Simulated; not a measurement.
# Timings for CH2PSi: PBE0 and CCSD(T)

CH2PSi has 5 atoms, and is taken here with a charge of +1 and with spin multiplicity 1. A run at the CCSD(T)/def2-TZVPP level (143 basis functions) finished in 23 s, on 1 thread of an Arm Neoverse N1.

Neighbour distances include: Si–P 2.52 Å, C–P 1.68 Å, Si–C 1.83 Å, P–H 1.57 Å. Single points, run with an electronic-structure code. Each run used 1 thread of an Arm Neoverse N1.

| Method | Basis | Energy (hartree) | Correlation energy (hartree) | HOMO–LUMO gap (eV) | Wall time | Notes |
| --- | --- | --- | --- | --- | --- | --- |
| PBE0 | def2-TZVPD (141 functions) | −669.53720 | – | 5.12 | 6.9 s | also forces |
| CCSD(T) | def2-TZVPP (143 functions) | −668.84640 | −0.44067 | – | 23 s | 11 frozen orbitals |

No cost ratio is given, since the runs differ in settings.

The CCSD(T)/def2-TZVPP run was launched with `dft run input.yaml --threads 1 --pin off --max-ram 2610MiB --events-out events.jsonl --progress --plain --runs-dir runs`.

Times are wall-clock times, each measured once on a shared host, where other jobs can slow it. The program was a development build of December 2026, and later builds may differ in speed. Unless noted, its times include a search for a lower state from other starts. The results hold for the settings shown, and need not be converged.
